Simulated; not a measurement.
C2H6AlBr: results and run times by method

C2H6AlBr (SMILES [CH3][AlH][CH2]Br) has 10 atoms, and is taken here as neutral and with spin multiplicity 1. A run at the CCSD(T)/def2-TZVPP level (236 basis functions) needed 2.3 min, on 4 threads of an Arm Neoverse V1.

Neighbour distances: C–Br 1.96 Å, Al–C 1.94 to 1.97 Å, Al–H 1.59 Å, C–H 1.09 to 1.10 Å. Single points, computed with an electronic-structure code. Each one ran with 4 threads of an Arm Neoverse V1.

Method     Basis                       Energy (hartree)  Correlation energy (hartree)  HOMO–LUMO gap (eV)  Dipole (D)  Wall time  Notes
PBE-D4     def2-TZVPP (236 functions)  −2895.80890       –                             4.04                1.30        2.5 s      also forces
r²SCAN-D4  def2-TZVPP (236 functions)  −2896.35245       –                             4.65                1.43        5.5 s      also forces
PBE0-D4    def2-TZVPP (236 functions)  −2895.93697       –                             6.05                –           3.2 s
ωB97M-V    def2-TZVPP (236 functions)  −2896.23277       –                             9.82                1.41        12 s       also forces
ωB97X-V    def2-TZVPP (236 functions)  −2896.14741       –                             10.28               –           8.5 s
B2PLYP     def2-TZVPP (236 functions)  −2895.86582       –                             –                   –           5.5 s      16 frozen orbitals
MP2        def2-QZVPP (453 functions)  −2894.71751       −1.05686                      –                   –           22 s       16 frozen orbitals
CCSD(T)    def2-TZVPP (236 functions)  −2894.37970       −0.77938                      –                   –           2.3 min    16 frozen orbitals

With matching settings and hardware, r²SCAN-D4/def2-TZVPP took about 2.2 times as long as PBE-D4/def2-TZVPP, and ωB97M-V/def2-TZVPP about 4.6 times. No ratio to PBE-D4/def2-TZVPP is drawn for the other higher levels, since the runs differ in settings.

The CCSD(T)/def2-TZVPP run was launched with:
    dft run in.yaml --threads 4 --pin off --events-out ev --progress --plain --max-ram 10444MiB

Times are wall-clock times, each measured once on a shared host, where other jobs can slow it. The times of the program are those of a development build of December 2026. Unless noted, its times include a search for a lower state from other starts. The results hold for the settings shown, and need not be converged.
